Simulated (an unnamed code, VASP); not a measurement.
# Timings for Cd3Zn5Se5S3: HSE06 and more

The system is an interface cell of composition Cd3Zn5Se5S3. A run at the HSE06 level (16 atoms, 4×4×1 k mesh) took 3.0 min in the unnamed code, on 7 threads of an Arm Neoverse V2.

Cell: 16 atoms, edges of 4.119, 4.119 and 22.216 Å, angles of 90°. Single points with forces, populations and analysis of states, run with the unnamed code. Settings: a 4×4×1 k mesh; no spin polarisation. Hardware for each run: 7 threads of an Arm Neoverse V2.

| Method | Basis | Gap (eV) | Largest force (eV/Å) | Wall time |
| --- | --- | --- | --- | --- |
| r²SCAN | PAW, 500 eV | 1.58 | 0.059 | 19 s |
| HSE06 | PAW, 420 eV | 2.13 | 0.050 | 3.0 min |

No cost ratio is given, since the runs differ in settings.

The cell is the same as above. Single point with forces and stress, run with VASP 6.6.1. Settings: plane waves to 400 eV with PAW (Cd, S, Se, Zn); a 6×6×1 k mesh; no spin polarisation. PBEsol result: gap 0.98 eV, largest force 0.030 eV/Å.

Each time is the wall time of a single run on a host shared with other jobs, which makes it rough. The times of the unnamed code are those of a development build of December 2026. Gaps lie between the cell's highest filled and lowest empty level on the k mesh. Results belong to these settings; their convergence is not shown here.
